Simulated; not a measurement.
Timings for Cu5H6: PBE, RPA@PBE and more

Cu5H6 has 11 atoms, and is taken here as neutral and with spin multiplicity 2. A run at the RPA@PBE/def2-TZVP level (261 basis functions) took 29 s, on 4 threads of an AMD EPYC 7B13 (Zen 3), building on an earlier run.

Neighbour distances: Cu–Cu 2.33 Å, Cu–H 1.62 to 1.99 Å. Single points, run with an electronic-structure code. Settings: unrestricted; no search from other starts. Each run used 4 threads of an AMD EPYC 7B13 (Zen 3).

Method     Basis                      Energy (hartree)  Correlation energy (hartree)  Dipole (D)  Wall time  Notes
BLYP-D4    def2-TZVP (261 functions)  −8206.83616       –                             –           9.0 s      started from an earlier run
PBE-D4     def2-TZVP (261 functions)  −8205.14030       –                             0.02        9.5 s      started from an earlier run; also forces
r²SCAN-D4  def2-TZVP (261 functions)  −8206.29421       –                             –           20 s       started from an earlier run
HF         STO-3G (96 functions)      −8105.59898       –                             –           26 s
PBE0-D4    def2-TZVP (261 functions)  −8205.08947       –                             –           18 s       started from an earlier run
MP2        def2-TZVP (261 functions)  −8200.47301       −2.39675                      –           23 s       45 frozen orbitals; started from an earlier run
RPA@PBE    def2-TZVP (261 functions)  −8200.80693       −2.98315                      –           29 s       45 frozen orbitals; started from an earlier run

No ratio to PBE-D4/def2-TZVP is drawn for the higher levels, since the runs differ in settings. ⟨S²⟩ of the unrestricted determinant reaches 8.16, against 0.75 for a pure spin state.

The RPA@PBE/def2-TZVP run was launched with:
    dft run in.yaml --threads 4 --pin off --events-out ev --progress --plain --max-ram 4787MiB

Each time is the wall time of a single run on a host shared with other jobs, which makes it rough. The program was a development build of December 2026, and later builds may differ in speed. The results hold for the settings shown, and need not be converged.
